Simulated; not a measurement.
# The cost of calculations on CH7FO2Si2

CH7FO2Si2 (SMILES C[SiH](F)O[SiH2]O) has 13 atoms, and is taken here as neutral and with spin multiplicity 1. A run at the CCSD(T)/def2-TZVPP level (306 basis functions) took 6.0 s, on one NVIDIA H100 GPU and 2 threads of an AMD EPYC 7R13 (Zen 3). Every run below took under ten seconds.

Neighbour distances include: Si–F 1.60 Å, Si–O 1.63 to 1.64 Å, Si–C 1.85 Å, Si–H 1.48 Å. Single points, run with an electronic-structure code. Hardware for each run: one NVIDIA H100 GPU and 2 threads of an AMD EPYC 7R13 (Zen 3).

| Method | Basis | Energy (hartree) | Correlation energy (hartree) | HOMO–LUMO gap (eV) | Dipole (D) | Wall time | Notes |
| --- | --- | --- | --- | --- | --- | --- | --- |
| PBE-D4 | def2-TZVPP (306 functions) | −871.36234 | – | 6.83 | 0.66 | 4.3 s | also forces |
| r²SCAN-D4 | def2-TZVPP (306 functions) | −871.79182 | – | 7.73 | 0.67 | 3.8 s | also forces |
| B3LYP-D4 | def2-TZVPP (306 functions) | −872.04438 | – | 8.64 | 0.64 | 4.1 s | also forces |
| PBE0-D4 | def2-TZVPP (306 functions) | −871.43209 | – | 9.15 | – | 3.4 s |  |
| ωB97X-V | def2-TZVPP (306 functions) | −871.79273 | – | 13.52 | – | 3.1 s |  |
| B2PLYP | def2-TZVPP (306 functions) | −871.55666 | – | – | – | 2.9 s | 14 frozen orbitals |
| MP2 | def2-QZVPP (578 functions) | −870.64809 | −1.23398 | – | – | 3.9 s | 14 frozen orbitals |
| CCSD(T) | def2-TZVPP (306 functions) | −870.60044 | −1.21998 | – | – | 6.0 s | 14 frozen orbitals |

No ratio to PBE-D4/def2-TZVPP is drawn for the higher levels, because of different settings or a GPU on a shared host.

The CCSD(T)/def2-TZVPP run was launched with `dft run in.yaml --threads 2 --pin off --events-out ev --progress --plain --max-ram 22528MiB --backend cuda --devices 0, --max-vram 18GiB`.

Each time is the wall time of a single run on a host shared with other jobs, which makes it rough. Other jobs may have used the GPU too. The times of the program are those of a development build of December 2026. Unless noted, its times include a search for a lower state from other starts. Results belong to these settings; their convergence is not shown here.
